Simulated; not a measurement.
# What PBE and CCSD(T) cost for H3OBr2

H3OBr2 has 6 atoms, and is taken here with a charge of +1 and with spin multiplicity 1. A run at the CCSD(T)/def2-TZVPPD level (205 basis functions) finished in 37 s, on 4 threads of an AMD EPYC 9R45 (Zen 5). Every run below took under a minute.

Neighbour distances: Br–Br 2.29 Å, Br–H 1.80 Å, O–H 0.97 to 1.05 Å. Single points, computed with an electronic-structure code. Settings: def2-TZVPPD (205 functions). Each run used 4 threads of an AMD EPYC 9R45 (Zen 5).
- PBE-D4: 0.80 s; energy −5224.21864 hartree
- r²SCAN-D4: 1.3 s; energy −5224.99587 hartree
- B3LYP-D4: 1.1 s; energy −5225.12852 hartree
- PBE0-D4: 1.1 s; energy −5224.39225 hartree, HOMO–LUMO gap 4.52 eV
- ωB97M-V: 3.0 s; energy −5224.74278 hartree
- CCSD(T) (19 frozen orbitals): 37 s; energy −5222.03937 hartree, correlation energy −0.86729 hartree

At the same numerical settings on the same kind of machine, ωB97M-V took about 2.3 times as long as r²SCAN-D4, and CCSD(T) about 28 times.

The CCSD(T) run was launched with `dft run in.yaml --threads 4 --pin off --events-out ev --progress --plain --max-ram 9574MiB`.

Each time is the wall time of a single run on a host shared with other jobs, which makes it rough. The times of the program are those of a development build of December 2026. Unless noted, its times include a search for a lower state from other starts. Results belong to these settings; their convergence is not shown here.
